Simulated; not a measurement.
# CH7NOSn at 11 levels of theory: results, times and hardware

CH7NOSn (SMILES [NH2][SnH2][CH2]O) has 11 atoms, and is taken here as neutral and with spin multiplicity 1. A run at the CCSD(T)/def2-TZVPP level (241 basis functions) finished in 3.5 min, on 4 threads of an Arm Neoverse V2. Every run below took under five minutes.

Neighbour distances include: Sn–N 2.03 Å, Sn–C 2.18 Å, C–O 1.42 Å, Sn–H 1.71 to 1.72 Å. Single points, run with an electronic-structure code. Settings: core potential. Hardware for each run: 4 threads of an Arm Neoverse V2.

| Method | Basis | Energy (hartree) | Correlation energy (hartree) | HOMO–LUMO gap (eV) | Dipole (D) | Wall time | Notes |
| --- | --- | --- | --- | --- | --- | --- | --- |
| LDA | def2-TZVPP (241 functions) | −384.90508 | – | 4.34 | – | 1.1 s |  |
| revPBE-D4 | def2-TZVPP (241 functions) | −386.64872 | – | 4.43 | – | 1.9 s |  |
| B97M-V | def2-TZVPP (241 functions) | −386.60590 | – | 4.89 | – | 9.0 s |  |
| r²SCAN-D4 | def2-TZVPP (241 functions) | −386.62361 | – | 5.09 | 1.62 | 4.3 s | also forces |
| BHLYP-D4 | def2-TZVPP (241 functions) | −386.47331 | – | 8.41 | – | 2.7 s |  |
| HSE06-D4 | def2-TZVPP (241 functions) | −386.44076 | – | 5.75 | – | 2.9 s |  |
| PBE0-D4 | def2-TZVPP (241 functions) | −386.45186 | – | 6.51 | – | 2.7 s |  |
| B2PLYP | def2-TZVPP (241 functions) | −386.29298 | – | – | – | 5.5 s | 7 frozen orbitals |
| MP2 | def2-QZVPP (463 functions) | −385.88582 | −1.23215 | – | – | 21 s | 7 frozen orbitals |
| RPA@PBE | def2-TZVPP (241 functions) | −386.09674 | −1.50940 | – | – | 6.0 s | 7 frozen orbitals |
| CCSD(T) | def2-TZVPP (241 functions) | −385.67470 | −1.03161 | – | – | 3.5 min | 7 frozen orbitals |

At the same numerical settings on the same kind of machine, B2PLYP/def2-TZVPP took about 4.8 times as long as LDA/def2-TZVPP, RPA@PBE/def2-TZVPP about 5.2 times and CCSD(T)/def2-TZVPP about 180 times. No ratio to LDA/def2-TZVPP is drawn for r²SCAN-D4/def2-TZVPP or MP2/def2-QZVPP, since the runs differ in settings.

The CCSD(T)/def2-TZVPP run was launched with `dft run in.yaml --threads 4 --pin off --events-out ev --progress --plain --max-ram 10444MiB`.

Times are wall-clock times, each measured once on a host shared with other jobs, which makes it rough. The times of the program are those of a development build of December 2026. Unless noted, its times include a search for a lower state from other starts. The results hold for the settings shown, and need not be converged.
